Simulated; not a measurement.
# How long does r²SCAN take for NaIrO3?

The system is a crystal of composition NaIrO3. A relaxation of cell and atoms at the r²SCAN level (10 atoms, 12×12×6 k mesh) took 2.5 min, on 4 threads of an Arm Neoverse V1.

Starting cell: 10 atoms, space group Cmcm, edges of 5.432, 5.432 and 7.218 Å, angles of 90°, 90° and 146.8°, 11.66 Å³ per atom. Relaxations of cell and atoms, run with an electronic-structure code. Settings: a 12×12×6 k mesh; no spin polarisation. Hardware for each run: 4 threads of an Arm Neoverse V1.
- PBE-D3(BJ) (plane waves to 420 eV with PAW): 1.9 min; relaxed volume 11.28 Å³/atom, no gap
- PBEsol (plane waves to 420 eV with PAW): 2.1 min; relaxed volume 11.21 Å³/atom, no gap
- r²SCAN (plane waves to 500 eV with PAW): 2.5 min; relaxed volume 11.15 Å³/atom, no gap

No ratio to PBE-D3(BJ) is drawn for r²SCAN, since the runs differ in settings.

The r²SCAN run was launched with `dft run input.yaml --threads 4 --pin off --max-ram 10240MiB --backend cpu --events-out ev --progress --plain --runs-dir out`.

Times are wall-clock times, each measured once on a host shared with other jobs, which makes it rough. The times of the program are those of a development build of December 2026. The results hold for the settings shown, and need not be converged.
